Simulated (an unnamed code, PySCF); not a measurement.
# Timings for TiH2SOCl2: CCSD(T) and more

TiH2SOCl2 (SMILES [OH][Ti]([SH])([Cl])[Cl]) has 7 atoms, and is taken here as neutral and with spin multiplicity 1. A run at the CCSD(T)/def2-TZVPP level (249 basis functions) took 4.1 min in the unnamed code, on 4 threads of an Arm Neoverse V2.

Neighbour distances include: Ti–Cl 2.19 Å, Ti–S 2.27 Å, Ti–O 1.74 Å, S–H 1.35 Å. Single points, computed with the unnamed code.

| Method | Basis | Energy (hartree) | Correlation energy (hartree) | HOMO–LUMO gap (eV) | Dipole (D) | Wall time | Hardware | Notes |
| --- | --- | --- | --- | --- | --- | --- | --- | --- |
| LDA | def2-TZVPP (249 functions) | −2237.91472 | – | 2.89 | – | 1.6 s | 4 threads, Arm Neoverse V2 |  |
| BLYP-D4 | def2-TZVPP (249 functions) | −2244.85408 | – | 2.91 | – | 2.9 s | 4 threads, Arm Neoverse V2 |  |
| B97M-V | def2-TZVPP (249 functions) | −2244.24154 | – | 3.36 | – | 12 s | 4 threads, Arm Neoverse V2 |  |
| r²SCAN-D4 | def2-TZVPP (249 functions) | −2244.67423 | – | 3.29 | 1.93 | 7.0 s | 4 threads, Arm Neoverse V2 | also forces |
| HF | def2-SVP (109 functions) | −2240.57939 | – | 11.53 | 1.87 | 10 s | 1 thread, Arm Neoverse V2 | also forces |
| HSE06-D4 | def2-TZVPP (249 functions) | −2244.05389 | – | 4.28 | – | 6.0 s | 4 threads, Arm Neoverse V2 |  |
| LC-ωPBE | def2-TZVPP (249 functions) | −2244.19779 | – | 9.78 | – | 3.9 s | 4 threads, Arm Neoverse V2 |  |
| PBE0-D4 | def2-TZVPP (249 functions) | −2244.08822 | – | 5.06 | – | 4.4 s | 4 threads, Arm Neoverse V2 |  |
| PBE-QIDH | def2-TZVPP (249 functions) | −2243.70492 | – | – | – | 8.5 s | 4 threads, Arm Neoverse V2 | 21 frozen orbitals |
| MP2 | def2-QZVPP (420 functions) | −2242.66542 | −1.35094 | – | – | 19 s | 4 threads, Arm Neoverse V2 | 21 frozen orbitals |
| RPA@PBE | def2-TZVPP (249 functions) | −2243.10419 | −1.96351 | – | – | 6.5 s | 4 threads, Arm Neoverse V2 | 21 frozen orbitals |
| CCSD(T) | def2-TZVPP (249 functions) | −2242.60364 | −1.34447 | – | – | 4.1 min | 4 threads, Arm Neoverse V2 | 21 frozen orbitals |

On like hardware and at like settings, PBE-QIDH/def2-TZVPP took about 5.3 times as long as LDA/def2-TZVPP, RPA@PBE/def2-TZVPP about 4.1 times and CCSD(T)/def2-TZVPP about 150 times. No ratio to LDA/def2-TZVPP is drawn for r²SCAN-D4/def2-TZVPP or MP2/def2-QZVPP, since the runs differ in settings.

The geometry is the same as above. Single points, computed with PySCF 2.14.0. Settings: 6-31G* (106 functions). Each run used 1 thread of an Arm Neoverse V1.

| Method | Energy (hartree) | Correlation energy (hartree) | HOMO–LUMO gap (eV) | Dipole (D) | Notes |
| --- | --- | --- | --- | --- | --- |
| PBE | −2243.75119 | – | 2.94 | 2.19 |  |
| r²SCAN | −2244.45080 | – | 3.23 | 2.21 |  |
| PBE0 | −2243.85672 | – | 4.97 | 2.18 |  |
| B2PLYP | −2243.87910 | – | – | – | 21 frozen orbitals |
| CCSD(T) | −2241.99028 | −0.96369 | – | – | 21 frozen orbitals |

The CCSD(T)/def2-TZVPP run was launched with `dft run in.yaml --threads 4 --pin off --events-out ev --progress --plain --max-ram 10444MiB`.

Each time is the wall time of a single run on a host shared with other jobs, which makes it rough. The unnamed code was a development build of December 2026, and later builds may differ in speed. Unless noted, its times include a search for a lower state from other starts. The results hold for the settings shown, and need not be converged.
